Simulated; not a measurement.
# Timings for C3H5FSe: B97 and B3LYP5

C3H5FSe has 10 atoms, and is taken here with a charge of −1 and with spin multiplicity 2. A run at the B3LYP5/ANO-RCC-VTZP level (233 basis functions) took 4.6 min, on 4 threads of an Arm Neoverse V2. Every run below took under five minutes.

Neighbour distances: C–Se 1.89 to 1.95 Å, C–F 1.34 Å, C–C 1.32 Å, C–H 1.08 to 1.09 Å. Single points with forces, computed with an electronic-structure code. Settings: unrestricted. Hardware for each run: 4 threads of an Arm Neoverse V2.

| Method | Basis | Energy (hartree) | Wall time |
| --- | --- | --- | --- |
| B3LYP5 | ANO-RCC-VTZP (233 functions) | −2647.03320 | 4.6 min |
| B97 | def2-SVP (113 functions) | −2617.97047 | 8.5 s |

No cost ratio is given, since the runs differ in settings.

The B3LYP5/ANO-RCC-VTZP run was launched with `dft run in.yaml --threads 4 --pin off --events-out ev --progress --plain --max-ram 10444MiB`.

Times are wall-clock times, each measured once on a shared host, where other jobs can slow it. The times of the program are those of a development build of December 2026. Unless noted, its times include a search for a lower state from other starts. The results hold for the settings shown, and need not be converged.
